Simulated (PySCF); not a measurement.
# What revPBE and M06-L cost for PrCl2

PrCl2 has 3 atoms, and is taken here with a charge of +1 and with spin multiplicity 1. A run at the M06-L level (69 basis functions) needed 3.5 s in PySCF, on 2 threads of an Intel Xeon Platinum 8488C (Sapphire Rapids), building on an earlier run. Every run below took under ten seconds.

Neighbour distances: Pr–Cl 2.46 Å. Single points with forces, run with PySCF 2.14.0. Settings: Pr lcecp-1-SVP with ECP48, Cl def2-SVP (69 functions); density fitting; 2 f electrons in the core, outside the multiplicity; started from an earlier run. Hardware for each run: 2 threads of an Intel Xeon Platinum 8488C (Sapphire Rapids).

| Method | Energy (hartree) | HOMO–LUMO gap (eV) | Wall time |
| --- | --- | --- | --- |
| revPBE | −952.76903 | 3.87 | 3.0 s |
| M06-L | −952.90919 | 4.69 | 3.5 s |

No ratio is drawn from the two times, because of a start from an earlier run.

The M06-L run was launched with `OMP_NUM_THREADS=2 python run.py`.

Each time is the wall time of a single run on a host shared with other jobs, which makes it rough. The results hold for the settings shown, and need not be converged.
